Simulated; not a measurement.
# InSiPO at 3 levels of theory: results, times and hardware

InSiPO (SMILES P#[Si][O][In]) has 4 atoms, and is taken here as neutral and with spin multiplicity 1. A run at the CCSD(T)/def2-TZVPP level (165 basis functions) needed 60 s, on 1 thread of an AMD EPYC (Zen 3). Every run below took under five minutes.

Neighbour distances: In–O 2.09 Å, Si–P 1.97 Å, Si–O 1.61 Å. Single points, run with an electronic-structure code. Settings: core potential. Each run used 1 thread of an AMD EPYC (Zen 3).
- PBE0 (def2-TZVPD, 182 functions; also forces): 22 s; energy −895.96380 hartree, HOMO–LUMO gap 3.38 eV, dipole 8.47 D
- CCSD(T) (def2-TZVPP, 165 functions; 15 frozen orbitals): 60 s; energy −894.61640 hartree, correlation energy −0.78793 hartree

No cost ratio is given, since the runs differ in settings.

Another geometry was used too. Neighbour distances: In–O 2.06 Å, Si–P 2.02 Å, Si–O 1.57 Å. Single point, computed with an electronic-structure code. Settings: def2-SVP (76 functions); no search from other starts; core potential. r²SCAN-D4 took 4.8 s on 1 thread of an AMD EPYC (Zen 3). Result: energy −895.95849 hartree, HOMO–LUMO gap 2.07 eV.

The CCSD(T)/def2-TZVPP run was launched with `dft run input.yaml --threads 1 --pin off --max-ram 2610MiB --events-out events.jsonl --progress --plain --runs-dir runs`.

Each time is the wall time of a single run on a shared host, where other jobs can slow it. The program was a development build of December 2026, and later builds may differ in speed. Unless noted, its times include a search for a lower state from other starts. The results hold for the settings shown, and need not be converged.
